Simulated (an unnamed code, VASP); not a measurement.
What PBE and HSE06 cost for TiPbO3

The system is a crystal of composition TiPbO3. A run at the HSE06 level (5 atoms, 4×4×4 k mesh) needed 15 s in the unnamed code, on one NVIDIA H100 GPU and 2 threads of an AMD EPYC 7R13 (Zen 3).

Cell: 5 atoms, space group Pm-3m, edges of 3.935 Å, angles of 90°, 12.19 Å³ per atom. Single points with forces and stress, computed with the unnamed code. Settings: no spin polarisation.

Method  Basis        k mesh  Gap (eV)  Pressure (GPa)  Wall time  Hardware                                            Notes
PBE     PAW, 420 eV  6×6×6   1.63      4.4             1.4 s      4 threads, Arm Neoverse V1                          also bands on a path
r²SCAN  PAW, 500 eV  4×4×4   1.90      0.0             1.7 s      2 threads, Arm Neoverse V2
HSE06   PAW, 420 eV  4×4×4   2.72      −1.8            15 s       1 × NVIDIA H100 + 2 threads, AMD EPYC 7R13 (Zen 3)  also bands on a path
PBE0    PAW, 420 eV  4×4×4   3.43      −1.9            15 s       1 × NVIDIA H100 + 2 threads, AMD EPYC 7R13 (Zen 3)  also bands on a path

No ratio to PBE is drawn for r²SCAN, HSE06 or PBE0, since the runs differ in hardware and settings. A busy host probably lengthened the run of PBE0.

Starting cell: 5 atoms, space group Pm-3m, edges of 3.967 Å, angles of 90°, 12.48 Å³ per atom. Relaxations of cell and atoms, run with VASP 6.6.1. Settings: a 6×6×6 k mesh; no spin polarisation.

Method  Basis                         Relaxed volume (Å³/atom)  Gap (eV)  Hardware
PBEsol  PAW (O, Pb_d, Ti_sv), 600 eV  12.05                     1.56      1 MPI rank, AMD EPYC 9R14 (Zen 4)
r²SCAN  PAW (O, Pb_d, Ti_sv), 660 eV  12.22                     1.96      1 MPI rank, Intel Xeon Platinum 8488C (Sapphire Rapids)

r²SCAN includes a first relaxation with PBE.

Each step of the r²SCAN (VASP) run was launched with:
    mpirun -np 1 vasp_std > vasp.out

Each time is the wall time of a single run on a shared host, where other jobs can slow it. Other jobs may have used the GPU too. The times of the unnamed code are those of a development build of December 2026. Gaps are read on the k mesh, which can miss the band edges. Results belong to these settings; their convergence is not shown here.
